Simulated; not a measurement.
# What PBE and PBE0 cost for PS2

PS2 has 3 atoms, and is taken here with a charge of −1 and with spin multiplicity 3, which need not be its ground state. A run at the PBE0-D4/def2-TZVPD level (135 basis functions) needed 3.6 s, on 2 threads of an Arm Neoverse V1. Every run below took under ten seconds.

Neighbour distances: P–S 1.94 Å. Single points, run with an electronic-structure code. Settings: def2-TZVPD (135 functions); unrestricted; no search from other starts. Each run used 2 threads of an Arm Neoverse V1.
- PBE-D4 (started from an earlier run): 2.7 s; energy −1137.34899 hartree
- r²SCAN-D4 (started from an earlier run): 6.5 s; energy −1137.76178 hartree
- PBE0-D4: 3.6 s; energy −1137.43287 hartree

No ratio to PBE-D4 is drawn for r²SCAN-D4 or PBE0-D4, because of different settings or a start from an earlier run. The highest filled level lies above zero in at least one run, where the extra charge is then held only by the finite basis.

The PBE0-D4 run was launched with `dft run in.yaml --threads 2 --pin off --events-out ev --progress --plain --max-ram 4352MiB`.

Times are wall-clock times, each measured once on a shared host, where other jobs can slow it. The times of the program are those of a development build of December 2026. Results belong to these settings; their convergence is not shown here.
